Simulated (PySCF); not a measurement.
# What PBE and PBE0 cost for C7H8O3S

C7H8O3S (SMILES CS(=O)(=O)Oc1ccccc1) has 19 atoms, and is taken here as neutral and with spin multiplicity 1. An NMR calculation at the PBE0/pcSseg-1 level (234 basis functions) finished in 27 s in PySCF, on 2 threads of an Intel Xeon Platinum 8488C (Sapphire Rapids). Every run below took under five minutes.

Neighbour distances include: S–O 1.45 to 1.65 Å, C–S 1.77 Å, C–O 1.38 Å, C–C 1.39 Å. NMR calculations, computed with PySCF 2.14.0 (with in-house routines). Settings: density fitting. Each one ran with 2 threads of an Intel Xeon Platinum 8488C (Sapphire Rapids).

| Method | Basis | Mean C shielding (ppm) | Mean H shielding (ppm) | HOMO–LUMO gap (eV) | Wall time | Notes |
| --- | --- | --- | --- | --- | --- | --- |
| PBE | pcSseg-2 (515 functions) | 55.9 | 25.42 | 4.66 | 2.0 min |  |
| PBE0 | pcSseg-1 (234 functions) | 62.6 | 25.49 | 6.69 | 27 s | also field gradients |

No ratio is drawn from the two times, since the runs differ in settings.

Times are wall-clock times, each measured once on a shared host, where other jobs can slow it. The results hold for the settings shown, and need not be converged.
